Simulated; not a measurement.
How long does CCSD(T) take for C3H12B2Si?

C3H12B2Si (SMILES BCB(C)C[SiH3]) has 18 atoms, and is taken here as neutral and with spin multiplicity 1. A run at the CCSD(T)/def2-SVP level (148 basis functions) needed 24 s, on 4 threads of an Arm Neoverse V1. Every run below took under a minute.

Neighbour distances include: Si–C 1.90 Å, B–C 1.56 to 1.59 Å, Si–H 1.49 Å, C–H 1.10 to 1.11 Å. Single points, run with an electronic-structure code. Hardware for each run: 4 threads of an Arm Neoverse V1.

Method   Basis                       Energy (hartree)  Correlation energy (hartree)  Wall time  Notes
MP2      def2-TZVPP (365 functions)  −459.82634        −0.85959                      8.7 s      10 frozen orbitals
CCSD(T)  def2-SVP (148 functions)    −459.49844        −0.81486                      24 s       10 frozen orbitals

No ratio is drawn from the two times, since the runs differ in settings.

Another geometry was used too. Neighbour distances include: Si–C 1.91 Å, B–C 1.56 to 1.59 Å, Si–H 1.46 to 1.47 Å, C–H 1.09 Å. Single point, computed with an electronic-structure code. Settings: def2-SVP (148 functions); no search from other starts. r²SCAN-D4 took 2.0 s on 4 threads of an Arm Neoverse V1. Result: energy −460.36763 hartree.

The CCSD(T)/def2-SVP run was launched with:
    dft run input.yaml --threads 4 --pin off --max-ram 7830MiB --events-out events.jsonl --progress --plain --runs-dir runs

Times are wall-clock times, each measured once on a shared host, where other jobs can slow it. The times of the program are those of a development build of December 2026. Unless noted, its times include a search for a lower state from other starts. Results belong to these settings; their convergence is not shown here.
